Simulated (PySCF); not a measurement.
# How long does B3LYP take for C5H3F3OS?

C5H3F3OS (SMILES FC(F)(F)Oc1ccsc1) has 13 atoms, and is taken here as neutral and with spin multiplicity 1. An NMR calculation at the B3LYP/def2-SVPD level (243 basis functions) took 41 s in PySCF, on 1 thread of an Arm Neoverse V2. Every run below took under a minute.

Neighbour distances include: C–S 1.71 Å, C–F 1.33 to 1.35 Å, C–O 1.32 to 1.40 Å, C–C 1.36 to 1.42 Å. NMR calculations with field gradients, run with PySCF 2.14.0 (with in-house routines). Settings: density fitting. Each run used 1 thread of an Arm Neoverse V2.
- B3LYP (def2-SVPD, 243 functions): 41 s; mean C shielding 66.9 ppm, mean H shielding 24.94 ppm, HOMO–LUMO gap 5.94 eV
- PBE0 (pcSseg-1, 192 functions): 29 s; mean C shielding 55.5 ppm, mean H shielding 24.58 ppm, HOMO–LUMO gap 6.38 eV

No cost ratio is given, since the runs differ in settings.

Times are wall-clock times, each measured once on a shared host, where other jobs can slow it. The results hold for the settings shown, and need not be converged.
